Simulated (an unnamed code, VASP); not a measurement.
What PBE and B3LYP cost for AuAg

The system is a crystal of composition AuAg. A run at the B3LYP level (2 atoms, 5×5×5 k mesh) needed 10 min in VASP, with 1 MPI rank on an Intel Xeon.

Cell: 2 atoms, space group Fm-3m, edges of 3.654 Å, angles of 60°, 17.25 Å³ per atom. Single points, run with VASP 6.6.1.

Method      Basis                 k mesh  Gap (eV)  Pressure (GPa)  Wall time  Hardware                                                 Notes
PBE         PAW (Ag, Au), 520 eV  9×9×9   none      26.5            14 s       1 MPI rank, Intel Xeon Platinum 8488C (Sapphire Rapids)  no spin polarisation
r²SCAN+SOC  PAW (Ag, Au), 550 eV  8×8×8   –         23.4            4.3 min    1 MPI rank, Intel Xeon                                   noncollinear spin; also populations
HF          PAW (Ag, Au), 400 eV  5×5×5   2.91      37.0            35 min     1 MPI rank, virtual AMD Turin                            no spin polarisation
B3LYP       PAW (Ag, Au), 400 eV  5×5×5   none      33.9            10 min     1 MPI rank, Intel Xeon                                   no spin polarisation
HSE06       PAW (Ag, Au), 400 eV  5×5×5   –         23.5            8.1 min    1 MPI rank, Intel Xeon                                   no spin polarisation
PBE0        PAW (Ag, Au), 400 eV  5×5×5   0.72      22.6            8.8 min    1 MPI rank, Intel Xeon                                   no spin polarisation

No ratio to PBE is drawn for the higher levels, since the runs differ in hardware and settings. The times of r²SCAN+SOC, HF, B3LYP, HSE06 and PBE0 include a first step with PBE, which took 50 s, 9.5 s, 3.6 s, 3.7 s and 5.6 s. A busy host probably lengthened the run of HF.

The starting cell is the same as above. Relaxations of cell and atoms, computed with the unnamed code. Settings: plane waves to 420 eV with PAW; a 5×5×5 k mesh; no spin polarisation. Each run used one NVIDIA H100 GPU and 2 threads of an AMD EPYC 7R13 (Zen 3).

Method  Relaxed volume (Å³/atom)  Gap (eV)
HF      25.00                     none
PBE0    20.69                     none

Each step of the B3LYP run was launched with:
    mpirun -np 1 vasp_std > vasp.out

Times are wall-clock times, each measured once on a shared host, where other jobs can slow it. Gaps are read on the k mesh, which can miss the band edges. Results belong to these settings; their convergence is not shown here.
